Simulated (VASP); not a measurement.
What PBE and r²SCAN cost for GdPd2Te2

The system is a supercell of composition GdPd2Te2. A run at the r²SCAN level (5 atoms, 4×4×2 shifted k mesh) needed 15 min in VASP, with 1 MPI rank on an AMD EPYC (Zen 5).

Cell: 5 atoms, edges of 4.133, 4.133 and 8.740 Å, angles of 90.1°, 90° and 90°, 29.85 Å³ per atom. Single points with forces, stress and populations, run with VASP 6.6.1. Settings: plane waves to 520 eV with PAW (Gd, Pd, Te); a 4×4×2 shifted k mesh; spin-polarised.

Method  Gap (eV)  Pressure (GPa)  Largest force (eV/Å)  Net moment (μB)  Wall time  Hardware                                                 Notes
PBE+U   none      −1.1            3.292                 7.01             2.9 min    1 MPI rank, Intel Xeon Platinum 8488C (Sapphire Rapids)  U = 3.32 eV on Gd, 3.14 eV on Pd
r²SCAN  none      −0.7            3.761                 7.69             15 min     1 MPI rank, AMD EPYC (Zen 5)

No ratio is drawn from the two times, since the runs differ in hardware and settings. The forces show that the atoms are well away from equilibrium. The time of r²SCAN includes a first step with PBE, which took 3.9 min.

Each step of the r²SCAN run was launched with:
    mpirun -np 1 vasp_std > vasp.out

Each time is the wall time of a single run on a host shared with other jobs, which makes it rough. The results hold for the settings shown, and need not be converged.
